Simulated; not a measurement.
# C3H4F2N2Si at 3 levels of theory: results, times and hardware

C3H4F2N2Si (SMILES Fc1cnc(F)n1[SiH3]) has 12 atoms, and is taken here as neutral and with spin multiplicity 1. A run at the CCSD(T)/def2-SVP level (136 basis functions) needed 20 s, on 4 threads of an Arm Neoverse V2. Every run below took under a minute.

Neighbour distances include: Si–N 1.79 Å, C–F 1.31 to 1.32 Å, C–N 1.28 to 1.39 Å, C–C 1.36 Å. Single points, run with an electronic-structure code. Hardware for each run: 4 threads of an Arm Neoverse V2.

| Method | Basis | Energy (hartree) | Correlation energy (hartree) | Wall time | Notes |
| --- | --- | --- | --- | --- | --- |
| MP2 | def2-TZVPP (315 functions) | −714.28696 | −1.47219 | 6.0 s | 12 frozen orbitals |
| CCSD(T) | def2-SVP (136 functions) | −713.44923 | −1.24168 | 20 s | 12 frozen orbitals |

No cost ratio is given, since the runs differ in settings.

Another geometry was used too. Neighbour distances include: Si–N 1.77 Å, C–F 1.32 to 1.33 Å, C–N 1.29 to 1.37 Å, C–C 1.35 Å. Single point, run with an electronic-structure code. Settings: def2-SVP (136 functions); no search from other starts. r²SCAN-D4 took 1.8 s on 4 threads of an Arm Neoverse V2. Result: energy −714.75045 hartree.

The CCSD(T)/def2-SVP run was launched with `dft run input.yaml --threads 4 --pin off --max-ram 7830MiB --events-out events.jsonl --progress --plain --runs-dir runs`.

Times are wall-clock times, each measured once on a host shared with other jobs, which makes it rough. The program was a development build of December 2026, and later builds may differ in speed. Unless noted, its times include a search for a lower state from other starts. The results hold for the settings shown, and need not be converged.
